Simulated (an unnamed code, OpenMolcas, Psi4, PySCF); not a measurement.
# Timings for SnNH4Cl: PBE, CCSD(T) and more

SnNH4Cl (SMILES [NH2][SnH2][Cl]) has 7 atoms, and is taken here as neutral and with spin multiplicity 1. A run at the CCSD(T)/def2-SVP level (78 basis functions) took 7.8 s in the unnamed code, on 1 thread of an AMD EPYC 9R45 (Zen 5).

Neighbour distances: Sn–Cl 2.34 Å, Sn–N 2.00 Å, Sn–H 1.70 Å, N–H 1.01 Å. Single points, computed with the unnamed code. Settings: def2-SVP (78 functions); core potential. Each run used 1 thread of an AMD EPYC 9R45 (Zen 5).

| Method | Energy (hartree) | Correlation energy (hartree) | HOMO–LUMO gap (eV) | Wall time | Notes |
| --- | --- | --- | --- | --- | --- |
| PBE | −731.22018 | – | 4.87 | 2.5 s |  |
| SVWN5 | −729.19158 | – | 4.79 | 1.9 s |  |
| r²SCAN | −731.50807 | – | 5.48 | 4.8 s |  |
| HF | −729.46537 | – | 14.08 | 1.3 s |  |
| HSE06 | −731.26540 | – | 6.52 | 4.2 s |  |
| PBE0 | −731.27801 | – | 7.30 | 3.3 s |  |
| ωB97M-V | −731.38726 | – | 11.59 | 24 s |  |
| B2PLYP | −731.00296 | – | – | 5.1 s | 10 frozen orbitals |
| MP2 | −729.88580 | −0.42043 | – | 1.5 s | 10 frozen orbitals |
| RPA@PBE | −730.13102 | −0.70331 | – | 5.1 s | 10 frozen orbitals |
| CCSD(T) | −729.93453 | −0.46915 | – | 7.8 s | 10 frozen orbitals |

On like hardware and at like settings, ωB97M-V took about 9.6 times as long as PBE, B2PLYP about 2.0 times and RPA@PBE about 2.0 times. No ratio to PBE is drawn for MP2 or CCSD(T), since the runs differ in settings. MP2 gives 90 % of the correlation energy of CCSD(T).

The geometry is the same as above. Single points, run with PySCF 2.14.0.

| Method | Basis | Energy (hartree) | Correlation energy (hartree) | HOMO–LUMO gap (eV) | Dipole (D) | Hardware | Notes |
| --- | --- | --- | --- | --- | --- | --- | --- |
| HF | def2-SVP (78 functions) | −729.46525 | – | 14.08 | 3.97 | 1 thread, Intel Xeon at 2.5 GHz (Skylake/Cascade Lake) | density fitting; core potential |
| MP2 | def2-SVP (78 functions) | −729.88565 | −0.42041 | – | – | 1 thread, Intel Xeon at 2.5 GHz (Skylake/Cascade Lake) | 10 frozen orbitals; density fitting; core potential |
| G₀W₀@PBE0 | ANO-RCC-VDZP (95 functions) | – | – | 10.92 | – | 1 thread, Arm Neoverse V1 | sfX2C |

No ratio to HF/def2-SVP is drawn for MP2/def2-SVP or G₀W₀@PBE0/ANO-RCC-VDZP, since the runs differ in hardware or settings. The GW gap is that between quasiparticle levels.

The geometry is the same as above. Single points, computed with Psi4 1.11. Settings: def2-SVP (78 functions); core potential.

| Method | Energy (hartree) | Correlation energy (hartree) | HOMO–LUMO gap (eV) | Dipole (D) | Hardware | Notes |
| --- | --- | --- | --- | --- | --- | --- |
| PBE | −731.22018 | – | 4.87 | 3.49 | 1 thread, Intel Xeon 6975P-C (Granite Rapids) | also forces |
| r²SCAN | −731.50812 | – | 5.48 | 3.69 | 1 thread, Intel Xeon 6975P-C (Granite Rapids) | also forces |
| HF | −729.46537 | – | 14.08 | 3.97 | 1 thread, Intel Xeon 6975P-C (Granite Rapids) |  |
| HSE06 | −731.29985 | – | 6.49 | 3.67 | 1 thread, AMD EPYC 9R45 (Zen 5) |  |
| B2PLYP | −731.00295 | – | – | – | 1 thread, Intel Xeon 6975P-C (Granite Rapids) | 10 frozen orbitals; density fitting for correlation |
| MP2 | −729.88580 | −0.42043 | – | – | 1 thread, Intel Xeon 6975P-C (Granite Rapids) | 10 frozen orbitals |
| MP3 | −729.91628 | −0.45091 | – | – | 1 thread, Intel Xeon 6975P-C (Granite Rapids) | 10 frozen orbitals |
| CCSD | −729.92361 | −0.45823 | – | – | 1 thread, Intel Xeon 6975P-C (Granite Rapids) | 10 frozen orbitals |

MP2 gives 92 % of the correlation energy of CCSD.

The geometry is the same as above. Single points, computed with OpenMolcas 26.06. Settings: def2-SVP (78 functions); core potential. Each run used 1 thread of an Intel Xeon 6975P-C (Granite Rapids).

| Method | Energy (hartree) | Correlation energy (hartree) | HOMO–LUMO gap (eV) | Dipole (D) | Notes |
| --- | --- | --- | --- | --- | --- |
| PBE | −731.22018 | – | 4.87 | 3.49 | also forces |
| r²SCAN | −731.50799 | – | 5.48 | 3.69 | also forces |
| HF | −729.46537 | – | 14.08 | 3.97 | also forces |
| PBE0 | −731.27801 | – | 7.30 | 3.68 | also forces |
| B2PLYP | −731.00296 | – | – | – | 10 frozen orbitals |
| MP2 | −729.88580 | −0.42043 | – | – | 10 frozen orbitals |
| CCSD(T) | −729.93453 | −0.46915 | – | – | 10 frozen orbitals |

MP2 gives 90 % of the correlation energy of CCSD(T).

The CCSD(T)/def2-SVP (unnamed code) run was launched with `dft run molecule.yaml --threads 1 --pin off --max-ram 3480MiB --events-out events.jsonl --progress --plain --runs-dir runs`.

Each time is the wall time of a single run on a shared host, where other jobs can slow it. The times of the unnamed code are those of a development build of December 2026. Unless noted, its times include a search for a lower state from other starts. Results belong to these settings; their convergence is not shown here.
